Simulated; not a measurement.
# What r²SCAN and CCSD(T) cost for C5H4FNO2

C5H4FNO2 (SMILES Nc1ccc(F)c(=O)o1) has 13 atoms, and is taken here as neutral and with spin multiplicity 1. A run at the CCSD(T)/def2-SVP level (146 basis functions) needed 48 s, on 4 threads of an Arm Neoverse V2. Every run below took under a minute.

Neighbour distances include: C–F 1.34 Å, C–O 1.20 to 1.42 Å, C–N 1.36 Å, C–C 1.36 to 1.45 Å. Single points, run with an electronic-structure code. Each run used 4 threads of an Arm Neoverse V2.

| Method | Basis | Energy (hartree) | Correlation energy (hartree) | HOMO–LUMO gap (eV) | Dipole (D) | Wall time | Notes |
| --- | --- | --- | --- | --- | --- | --- | --- |
| PBE0 | def2-SVPD (221 functions) | −497.10083 | – | 4.72 | 6.73 | 6.3 s | also forces |
| MP2 | def2-TZVPP (335 functions) | −497.14264 | −1.68098 | – | – | 11 s | 9 frozen orbitals |
| CCSD(T) | def2-SVP (146 functions) | −496.30201 | −1.42571 | – | – | 48 s | 9 frozen orbitals |

No ratio to PBE0/def2-SVPD is drawn for MP2/def2-TZVPP or CCSD(T)/def2-SVP, since the runs differ in settings.

Another geometry was used too. Neighbour distances include: C–F 1.35 Å, C–O 1.20 to 1.40 Å, C–N 1.36 Å, C–C 1.36 to 1.44 Å. Single point, computed with an electronic-structure code. Settings: def2-SVP (146 functions); no search from other starts. r²SCAN-D4 took 2.0 s on 4 threads of an Arm Neoverse V2. Result: energy −497.35069 hartree.

The CCSD(T)/def2-SVP run was launched with `dft run input.yaml --threads 4 --pin off --max-ram 7830MiB --events-out events.jsonl --progress --plain --runs-dir runs`.

Each time is the wall time of a single run on a shared host, where other jobs can slow it. The times of the program are those of a development build of December 2026. Unless noted, its times include a search for a lower state from other starts. Results belong to these settings; their convergence is not shown here.
